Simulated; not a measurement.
# Timings for GaSi2NH5Cl: ωB97X and B3LYP

GaSi2NH5Cl has 10 atoms, and is taken here with a charge of +1 and with spin multiplicity 2. A run at the B3LYP-D3(BJ)-ATM/aug-pcseg-2 level (370 basis functions) needed 32 s, on 4 threads of an Arm Neoverse V1. Every run below took under a minute.

Neighbour distances include: Ga–Cl 2.15 Å, Ga–Si 2.44 Å, Si–Si 2.31 Å, Si–N 1.70 Å. Single points, run with an electronic-structure code. Each run used 4 threads of an Arm Neoverse V1.

| Method | Basis | Energy (hartree) | Wall time | Notes |
| --- | --- | --- | --- | --- |
| B3LYP-D3(BJ)-ATM | aug-pcseg-2 (370 functions) | −3021.81235 | 32 s | restricted open-shell |
| ωB97X | STO-3G (55 functions) | −2986.59097 | 47 s | unrestricted; also forces |

No cost ratio is given, since the runs differ in settings.

The B3LYP-D3(BJ)-ATM/aug-pcseg-2 run was launched with `dft run in.yaml --threads 4 --pin off --events-out ev --progress --plain --max-ram 10444MiB`.

Times are wall-clock times, each measured once on a host shared with other jobs, which makes it rough. The program was a development build of December 2026, and later builds may differ in speed. Unless noted, its times include a search for a lower state from other starts. Results belong to these settings; their convergence is not shown here.
